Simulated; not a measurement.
# NaSiH2 at 6 levels of theory: results, times and hardware

NaSiH2 (SMILES [Na][SiH2]) has 4 atoms, and is taken here as neutral and with spin multiplicity 2. A run at the CCSD(T)/def2-TZVPP level (102 basis functions) took 12 s, on 2 threads of an Arm Neoverse V1. Every run below took under a minute.

Neighbour distances: Na–Si 2.70 Å, Si–H 1.51 Å. Single points, run with an electronic-structure code. Settings: def2-TZVPP (102 functions); unrestricted. Each run used 2 threads of an Arm Neoverse V1.

| Method | Energy (hartree) | Correlation energy (hartree) | Wall time | Notes |
| --- | --- | --- | --- | --- |
| PBE-D4 | −452.67429 | – | 2.1 s |  |
| r²SCAN-D4 | −452.88350 | – | 4.4 s |  |
| B3LYP-D4 | −452.98258 | – | 2.5 s |  |
| PBE0-D4 | −452.71730 | – | 2.4 s |  |
| ωB97M-V | −452.89224 | – | 9.0 s |  |
| CCSD(T) | −452.23675 | −0.32326 | 12 s | 6 frozen orbitals |

No ratio to PBE-D4 is drawn for the higher levels, because of different settings or searches for a lower state.

The CCSD(T) run was launched with `dft run in.yaml --threads 2 --pin off --events-out ev --progress --plain --max-ram 4352MiB`.

Times are wall-clock times, each measured once on a shared host, where other jobs can slow it. The times of the program are those of a development build of December 2026. Unless noted, its times include a search for a lower state from other starts. The results hold for the settings shown, and need not be converged.
